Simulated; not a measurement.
# How long does HSE06 take for Al15H2O24?

The system is a supercell of composition Al15H2O24 with a charge of +1 per cell. A run at the HSE06 level (41 atoms, 1×1×1 shifted k mesh) needed 56 s, on 8 threads of an Arm Neoverse V2, building on an earlier run. Every run below took under a minute.

Cell: 41 atoms, edges of 5.181, 10.361 and 10.361 Å, angles of 55.3°, 8.54 Å³ per atom. Single points with forces, run with an electronic-structure code. Settings: a 1×1×1 shifted k mesh; spin-polarised; total moment held. Each one ran with 8 threads of an Arm Neoverse V2.

| Method | Basis | Gap (eV) | Largest force (eV/Å) | Net moment (μB) | Wall time | Notes |
| --- | --- | --- | --- | --- | --- | --- |
| LDA | PAW (an earlier set), 420 eV | 0.15 | 0.576 | 2.00 | 4.2 s |  |
| PBE | PAW (an earlier set), 550 eV | 0.16 | 0.023 | 2.00 | 6.5 s |  |
| r²SCAN | PAW (an earlier set), 500 eV | 0.21 | 0.487 | 2.00 | 10 s |  |
| HSE06 | PAW (an earlier set), 420 eV | 0.78 | 0.681 | 2.00 | 56 s | started from an earlier run; also populations, field gradients and analysis of states |

No ratio to PBE is drawn for r²SCAN or HSE06, since the runs differ in settings. From LDA to HSE06 the gap goes from 0.15 to 0.78 eV. At one k point in this cell, the results of HSE06 may be off.

The HSE06 run was launched with `dft run input.yaml --threads 8 --pin off --max-ram 18841MiB --backend cpu --events-out ev --progress --plain --runs-dir out`.

Each time is the wall time of a single run on a host shared with other jobs, which makes it rough. The times of the program are those of a development build of December 2026. With spin, its times can include a search for a lower state. Gaps lie between the cell's highest filled and lowest empty level on the k mesh. The 1×1×1 mesh is coarse, and a denser one would cost more. Results belong to these settings; their convergence is not shown here.
